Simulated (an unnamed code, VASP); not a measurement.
# Timings for Rb3AlF6: PBEsol and r²SCAN

The system is a crystal of composition Rb3AlF6. A relaxation of cell and atoms at the r²SCAN+rVV10 level (10 atoms, 4×4×4 k mesh) took 2.0 min in the unnamed code, on 4 threads of an Arm Neoverse V2.

Starting cell: 10 atoms, space group R-3m, edges of 6.871, 6.871 and 6.872 Å, angles of 101.9°, 29.98 Å³ per atom. Relaxation of cell and atoms, computed with the unnamed code. Further output: fields on a grid. Settings: plane waves to 500 eV with PAW; a 4×4×4 k mesh; no spin polarisation. r²SCAN+rVV10 took 2.0 min on 4 threads of an Arm Neoverse V2. Result: relaxed volume 29.03 Å³/atom, gap 5.94 eV.

The cell is the same as at the start above. Single point with forces and stress, run with VASP 6.6.1. Settings: plane waves to 600 eV with PAW (Al, F, Rb_sv); a 4×4×4 k mesh; no spin polarisation; PBEsol. Result: gap 5.31 eV, pressure 0.0 GPa, largest force 0.031 eV/Å.

The r²SCAN+rVV10 run was launched with `dft run input.yaml --threads 4 --pin off --max-ram 4608MiB --backend cpu --events-out ev --progress --plain --runs-dir out`.

Times are wall-clock times, each measured once on a shared host, where other jobs can slow it. The times of the unnamed code are those of a development build of December 2026. Gaps are read on the k mesh, which can miss the band edges. The results hold for the settings shown, and need not be converged.
